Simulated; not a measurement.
Si12O24 at 2 levels of theory: results, times and hardware

The system is a slab of composition Si12O24. A relaxation of the atoms at the r²SCAN level (36 atoms, 6×4×1 k mesh) finished in 8.1 min, on 4 threads of an AMD EPYC 9R45 (Zen 5). Every run below took under ten minutes.

Starting cell: 36 atoms, edges of 4.231, 4.231 and 28.829 Å, angles of 90°. Relaxation of the atoms, run with an electronic-structure code. Settings: plane waves to 420 eV with PAW (an earlier set); a 6×6×1 k mesh; no spin polarisation. PBE took 6.1 s on one NVIDIA H100 GPU and 4 threads of an AMD EPYC 7R13 (Zen 3). Result: gap 2.47 eV.

Another structure of this composition, at the start: 36 atoms, edges of 4.925, 7.321 and 27.466 Å, angles of 90°, 90° and 109.7°. Relaxation of the atoms, computed with an electronic-structure code. Further output: fields on a grid. Settings: plane waves to 500 eV with PAW; a 6×4×1 k mesh; no spin polarisation. r²SCAN took 8.1 min on 4 threads of an AMD EPYC 9R45 (Zen 5). Result: gap 2.89 eV.

The r²SCAN run was launched with:
    dft run input.yaml --threads 4 --pin off --max-ram 10240MiB --backend cpu --events-out ev --progress --plain --runs-dir out

Times are wall-clock times, each measured once on a shared host, where other jobs can slow it. Other jobs may have used the GPU too. The program was a development build of December 2026, and later builds may differ in speed. Gaps lie between the cell's highest filled and lowest empty level on the k mesh. Results belong to these settings; their convergence is not shown here.
